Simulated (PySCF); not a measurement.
How long does B3LYP take for C15H15NO?

C15H15NO (SMILES CN1CCCc2ccc3cccc(C=O)c3c21) has 32 atoms, and is taken here as neutral and with spin multiplicity 1. An NMR calculation at the B3LYP/pcSseg-1 level (364 basis functions) took 5.2 min in PySCF, on 1 thread of an Intel Xeon Platinum 8259CL (Cascade Lake).

Neighbour distances: C–O 1.21 Å, C–N 1.40 to 1.45 Å, C–C 1.36 to 1.53 Å, C–H 1.08 to 1.11 Å. NMR calculations, computed with PySCF 2.14.0 (with in-house routines). Settings: pcSseg-1 (364 functions); density fitting. Hardware for each run: 1 thread of an Intel Xeon Platinum 8259CL (Cascade Lake).

Method  Mean C shielding (ppm)  Mean H shielding (ppm)  HOMO–LUMO gap (eV)  Wall time  Notes
PBE     70.1                    26.62                   2.25                11 min
B3LYP   67.2                    26.84                   3.69                5.2 min
PBE0    73.2                    26.68                   4.04                10 min     also fields on a grid

No ratio to PBE is drawn for B3LYP or PBE0, because of different settings or possibly different loads on the hosts. A busy host probably lengthened the runs of PBE, B3LYP and PBE0.

Times are wall-clock times, each measured once on a shared host, where other jobs can slow it. The results hold for the settings shown, and need not be converged.
